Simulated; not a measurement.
# How long does HSE06 take for Ga15N15Se?

The system is a supercell of composition Ga15N15Se with a charge of −1 per cell. A run at the HSE06 level (31 atoms, 1×1×1 shifted k mesh) took 38 s, on 8 threads of an AMD EPYC 9R45 (Zen 5), building on an earlier run. Every run below took under a minute.

Cell: 31 atoms, edges of 6.437, 6.437 and 10.487 Å, angles of 90°, 90° and 120°, 12.14 Å³ per atom. Single points with forces, computed with an electronic-structure code. Settings: a 1×1×1 shifted k mesh; spin-polarised; total moment held. Each one ran with 8 threads of an AMD EPYC 9R45 (Zen 5).

| Method | Basis | Gap (eV) | Largest force (eV/Å) | Net moment (μB) | Wall time | Notes |
| --- | --- | --- | --- | --- | --- | --- |
| PBE | PAW (an earlier set), 550 eV | 0.25 | 0.024 | 1.00 | 3.1 s |  |
| r²SCAN | PAW (an earlier set), 500 eV | 0.55 | 0.576 | 1.00 | 4.5 s |  |
| HSE06 | PAW (an earlier set), 420 eV | 1.48 | 0.472 | 1.00 | 38 s | started from an earlier run; also populations, field gradients and analysis of states |

No ratio to PBE is drawn for r²SCAN or HSE06, since the runs differ in settings. At one k point in this cell, the results of HSE06 may be off.

The HSE06 run was launched with `dft run input.yaml --threads 8 --pin off --max-ram 18841MiB --backend cpu --events-out ev --progress --plain --runs-dir out`.

Times are wall-clock times, each measured once on a host shared with other jobs, which makes it rough. The program was a development build of December 2026, and later builds may differ in speed. With spin, its times can include a search for a lower state. Gaps lie between the cell's highest filled and lowest empty level on the k mesh. The 1×1×1 mesh is coarse, and a denser one would cost more. Results belong to these settings; their convergence is not shown here.
